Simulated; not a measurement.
BSi at 9 levels of theory: results, times and hardware

BSi has 2 atoms, and is taken here with a charge of +1 and with spin multiplicity 1. A run at the RPA@PBE/cc-pVTZ level (64 basis functions) finished in 13 s, on 1 thread of an Arm Neoverse V1.

Neighbour distances: B–Si 1.92 Å. Single points, run with an electronic-structure code. Settings: unrestricted.

Method   Basis                       Energy (hartree)  Correlation energy (hartree)  Wall time  Hardware                                            Notes
PBE      cc-pVTZ (64 functions)      −313.63617        –                             11 s       1 thread, Arm Neoverse V1
r²SCAN   cc-pVTZ (64 functions)      −313.77593        –                             30 s       1 thread, Arm Neoverse V1                           also forces
HF       cc-pVTZ (64 functions)      −313.16403        –                             4.1 s      1 thread, Arm Neoverse V1
B3LYP    cc-pVTZ (64 functions)      −313.84320        –                             14 s       1 thread, Arm Neoverse V1
BHLYP    cc-pVTZ (64 functions)      −313.81766        –                             9.5 s      1 thread, Arm Neoverse V1
ωB97X-V  cc-pVTZ (64 functions)      −313.75741        –                             23 s       1 thread, Arm Neoverse V1
B2PLYP   cc-pVTZ (64 functions)      −313.67566        –                             14 s       1 thread, Arm Neoverse V1                           6 frozen orbitals
B2PLYP   def2-QZVPP (127 functions)  −313.68436        –                             29 s       1 × NVIDIA H100 + 2 threads, AMD EPYC 7R13 (Zen 3)  6 frozen orbitals
MP2      def2-mTZVP (41 functions)   −313.27724        −0.12901                      2.5 s      1 thread, Arm Neoverse V1                           no frozen orbitals; also forces
RPA@PBE  cc-pVTZ (64 functions)      −313.40809        −0.29590                      13 s       1 thread, Arm Neoverse V1                           6 frozen orbitals

No ratio to PBE/cc-pVTZ is drawn for the higher levels, because of different hardware or settings or searches for a lower state. ⟨S²⟩ of the unrestricted determinant reaches 1.25, against 0.00 for a pure spin state.

The RPA@PBE/cc-pVTZ run was launched with:
    dft run in.yaml --threads 1 --pin off --events-out ev --progress --plain --max-ram 2393MiB

Times are wall-clock times, each measured once on a shared host, where other jobs can slow it. Other jobs may have used the GPU too. The times of the program are those of a development build of December 2026. Unless noted, its times include a search for a lower state from other starts. The results hold for the settings shown, and need not be converged.
